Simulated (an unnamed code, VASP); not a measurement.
# Ba8Ti8CuO24: results and run times by method

The system is a supercell of composition Ba8Ti8CuO24. A run at the r²SCANh level (41 atoms, 1×1×1 k mesh) finished in 19 min in VASP, on one NVIDIA H100 GPU and 4 MPI ranks on an AMD EPYC 7R13 (Zen 3).

Cell: 41 atoms, edges of 7.969, 7.969 and 8.411 Å, angles of 90°, 13.03 Å³ per atom. Single points with forces, stress and populations, computed with VASP 6.6.1. Settings: a 1×1×1 k mesh; spin-polarised; total moment held.
- PBE (plane waves to 520 eV with PAW (Ba_sv, Cu, O, Ti_sv)): 6.1 min with 1 MPI rank on an AMD EPYC 7R13 (Zen 3); pressure 8.3 GPa, largest force 0.124 eV/Å, net moment 1.00 μB
- r²SCANh (plane waves to 580 eV with PAW (Ba_sv, Cu, O, Ti_sv); PRECFOCK = Fast): 19 min on one NVIDIA H100 GPU and 4 MPI ranks on an AMD EPYC 7R13 (Zen 3); pressure 3.7 GPa, largest force 0.362 eV/Å, net moment 1.00 μB

No cost ratio is given, since the runs differ in hardware and settings. The time of r²SCANh includes a first step with PBE, which took 4.1 min. A busy host probably lengthened the run of r²SCANh.

Another structure of this composition: 41 atoms, edges of 7.940 Å, angles of 90°, 12.21 Å³ per atom. Single point with forces, populations and analysis of states, run with the unnamed code. Settings: plane waves to 500 eV with PAW; a 1×1×1 shifted k mesh; spin-polarised; symmetry off; r²SCAN. Result: gap 0.19 eV, largest force 0.191 eV/Å, net moment 1.00 μB.

Each step of the r²SCANh run was launched with `mpirun -np 4 vasp_gam > vasp.out`.

Each time is the wall time of a single run on a host shared with other jobs, which makes it rough. Other jobs may have used the GPU too. Gaps lie between the cell's highest filled and lowest empty level on the k mesh. The 1×1×1 mesh is coarse, and a denser one would cost more. Results belong to these settings; their convergence is not shown here.
